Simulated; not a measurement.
# Ga2SiH6O: results and run times by method

Ga2SiH6O (SMILES [OH][Ga]([SiH3])[GaH2]) has 10 atoms, and is taken here as neutral and with spin multiplicity 1. A run at the CCSD(T)/def2-TZVPP level (253 basis functions) needed 66 s, on 4 threads of an AMD EPYC 9R45 (Zen 5). Every run below took under five minutes.

Neighbour distances include: Ga–Ga 2.47 Å, Ga–Si 2.43 Å, Ga–O 1.80 Å, Ga–H 1.58 Å. Single points, computed with an electronic-structure code. Hardware for each run: 4 threads of an AMD EPYC 9R45 (Zen 5).

| Method | Basis | Energy (hartree) | Correlation energy (hartree) | HOMO–LUMO gap (eV) | Dipole (D) | Wall time | Notes |
| --- | --- | --- | --- | --- | --- | --- | --- |
| LDA | def2-TZVPP (253 functions) | −4210.29183 | – | 2.76 | – | 0.60 s |  |
| BLYP-D4 | def2-TZVPP (253 functions) | −4218.22884 | – | 2.82 | – | 0.85 s |  |
| B97M-V | def2-TZVPP (253 functions) | −4217.26133 | – | 3.23 | – | 3.0 s |  |
| r²SCAN-D4 | def2-TZVPP (253 functions) | −4218.00978 | – | 3.34 | 0.99 | 1.8 s | also forces |
| HSE06-D4 | def2-TZVPP (253 functions) | −4217.37602 | – | 3.90 | – | 1.6 s |  |
| PBE0-D4 | def2-TZVPP (253 functions) | −4217.38807 | – | 4.65 | – | 1.4 s |  |
| r²SCANh-D4 | def2-TZVPP (253 functions) | −4217.98132 | – | 3.97 | – | 2.0 s |  |
| B2PLYP | def2-TZVPP (253 functions) | −4217.18977 | – | – | – | 2.4 s | 24 frozen orbitals |
| MP2 | def2-QZVPP (485 functions) | −4215.29606 | −1.35211 | – | – | 9.0 s | 24 frozen orbitals |
| RPA@PBE | def2-TZVPP (253 functions) | −4215.11594 | −1.35736 | – | – | 2.5 s | 24 frozen orbitals |
| CCSD(T) | def2-TZVPP (253 functions) | −4214.74022 | −0.88983 | – | – | 66 s | 24 frozen orbitals |

With matching settings and hardware, B2PLYP/def2-TZVPP took about 0.78 times as long as B97M-V/def2-TZVPP, RPA@PBE/def2-TZVPP about 0.83 times and CCSD(T)/def2-TZVPP about 22 times. A ratio under one can come from fewer iterations or a quieter host. No ratio to B97M-V/def2-TZVPP is drawn for MP2/def2-QZVPP, since the runs differ in settings.

The CCSD(T)/def2-TZVPP run was launched with `dft run in.yaml --threads 4 --pin off --events-out ev --progress --plain --max-ram 10444MiB`.

Each time is the wall time of a single run on a shared host, where other jobs can slow it. The times of the program are those of a development build of December 2026. Unless noted, its times include a search for a lower state from other starts. The results hold for the settings shown, and need not be converged.
